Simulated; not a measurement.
# How long does CCSD(T) take for C5H7N3Si?

C5H7N3Si (SMILES C#Cc1cn([SiH2]N)cn1) has 16 atoms, and is taken here as neutral and with spin multiplicity 1. A run at the CCSD(T)/def2-SVP level (165 basis functions) finished in 39 s, on 2 threads of an Intel Xeon 6975P-C (Granite Rapids).

Neighbour distances include: Si–N 1.73 to 1.81 Å, C–N 1.32 to 1.39 Å, C–C 1.23 to 1.42 Å, Si–H 1.50 Å. Single points, run with an electronic-structure code. Each run used 2 threads of an Intel Xeon 6975P-C (Granite Rapids).
- MP2 (def2-TZVPP, 388 functions; 13 frozen orbitals): 20 s; energy −647.33001 hartree, correlation energy −1.50777 hartree
- CCSD(T) (def2-SVP, 165 functions; 13 frozen orbitals): 39 s; energy −646.64446 hartree, correlation energy −1.33279 hartree

No ratio is drawn from the two times, since the runs differ in settings.

Another geometry was used too. Neighbour distances include: Si–N 1.72 to 1.75 Å, C–N 1.29 to 1.37 Å, C–C 1.20 to 1.41 Å, Si–H 1.46 to 1.47 Å. Single point, computed with an electronic-structure code. Settings: def2-SVP (165 functions); no search from other starts. r²SCAN-D4 took 2.5 s on 2 threads of an Intel Xeon 6975P-C (Granite Rapids). Result: energy −647.87786 hartree, HOMO–LUMO gap 4.69 eV.

The CCSD(T)/def2-SVP run was launched with `dft run input.yaml --threads 2 --pin off --max-ram 5220MiB --events-out events.jsonl --progress --plain --runs-dir runs`.

Times are wall-clock times, each measured once on a shared host, where other jobs can slow it. The times of the program are those of a development build of December 2026. Unless noted, its times include a search for a lower state from other starts. Results belong to these settings; their convergence is not shown here.
